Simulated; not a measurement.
# CH5GaMgSe: results and run times by method

CH5GaMgSe (SMILES [CH3][Ga]([MgH])[SeH]) has 9 atoms, and is taken here as neutral and with spin multiplicity 1. A run at the CCSD(T)/def2-SVP level (121 basis functions) took 23 s, on 2 threads of an Arm Neoverse V2.

Neighbour distances include: Ga–Se 2.37 Å, Mg–Ga 2.63 Å, Ga–C 1.98 Å, Se–H 1.47 Å. Single points, run with an electronic-structure code. Each one ran with 2 threads of an Arm Neoverse V2.

| Method | Basis | Energy (hartree) | Correlation energy (hartree) | HOMO–LUMO gap (eV) | Dipole (D) | Wall time | Notes |
| --- | --- | --- | --- | --- | --- | --- | --- |
| PBE0 | def2-TZVPD (228 functions) | −4566.95393 | – | 4.46 | 2.03 | 11 s | also forces |
| MP2 | def2-TZVPP (229 functions) | −4564.41257 | −0.88215 | – | – | 6.3 s | 20 frozen orbitals |
| CCSD(T) | def2-SVP (121 functions) | −4563.54877 | −0.68067 | – | – | 23 s | 20 frozen orbitals |

No ratio to PBE0/def2-TZVPD is drawn for MP2/def2-TZVPP or CCSD(T)/def2-SVP, since the runs differ in settings.

The CCSD(T)/def2-SVP run was launched with `dft run input.yaml --threads 2 --pin off --max-ram 4350MiB --events-out events.jsonl --progress --plain --runs-dir runs`.

Times are wall-clock times, each measured once on a shared host, where other jobs can slow it. The times of the program are those of a development build of December 2026. Unless noted, its times include a search for a lower state from other starts. The results hold for the settings shown, and need not be converged.
